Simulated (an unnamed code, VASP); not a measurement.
Timings for TiB2: PBE, HSE06 and more

The system is a crystal of composition TiB2. A relaxation of cell and atoms at the HSE06 level (3 atoms, 6×6×6 k mesh) took 61 s in the unnamed code, on one NVIDIA H100 GPU and 2 threads of an AMD EPYC 7R13 (Zen 3).

Starting cell: 3 atoms, space group P6/mmm, edges of 3.029, 3.029 and 3.228 Å, angles of 90°, 90° and 120°, 8.55 Å³ per atom. Relaxations of cell and atoms, run with the unnamed code. Settings: no spin polarisation.

Method  Basis                         k mesh    Relaxed volume (Å³/atom)  Gap (eV)  Wall time  Hardware
PBE     PAW, 420 eV                   10×10×8   8.56                      none      2.1 s      2 threads, Intel Xeon Platinum 8488C (Sapphire Rapids)
r²SCAN  PAW (an earlier set), 500 eV  12×12×10  8.52                      none      7.8 s      2 threads, Intel Xeon Platinum 8488C (Sapphire Rapids)
HSE06   PAW, 420 eV                   6×6×6     8.40                      none      61 s       1 × NVIDIA H100 + 2 threads, AMD EPYC 7R13 (Zen 3)
PBE0    PAW, 420 eV                   6×6×6     8.39                      none      76 s       1 × NVIDIA H100 + 2 threads, AMD EPYC 7R13 (Zen 3)

No ratio to PBE is drawn for r²SCAN, HSE06 or PBE0, since the runs differ in hardware or settings.

The cell is the same as at the start above. Single points with forces and stress, computed with VASP 6.6.1. Settings: plane waves to 520 eV with PAW (B, Ti_sv); no spin polarisation.

Method  k mesh  Gap (eV)  Pressure (GPa)  Hardware                                               Notes
PBE     6×6×5   none      0.7             1 MPI rank, AMD EPYC 7R13 (Zen 3)
r²SCAN  6×6×5   none      −0.1            1 MPI rank, AMD EPYC 7R13 (Zen 3)
HF      5×5×4   none      1.8             1 MPI rank, AMD EPYC 7R43 (Zen 3)
PBE0    6×6×5   none      −5.0            1 MPI rank, Intel Xeon Platinum 8259CL (Cascade Lake)  also fields on a grid

r²SCAN, HF and PBE0 include a first step with PBE.

Each step of the PBE0 (VASP) run was launched with:
    mpirun -np 1 vasp_std > vasp.out

Each time is the wall time of a single run on a shared host, where other jobs can slow it. Other jobs may have used the GPU too. The unnamed code was a development build of December 2026, and later builds may differ in speed. The 5×5×4 mesh is coarse, and a denser one would cost more. Results belong to these settings; their convergence is not shown here.
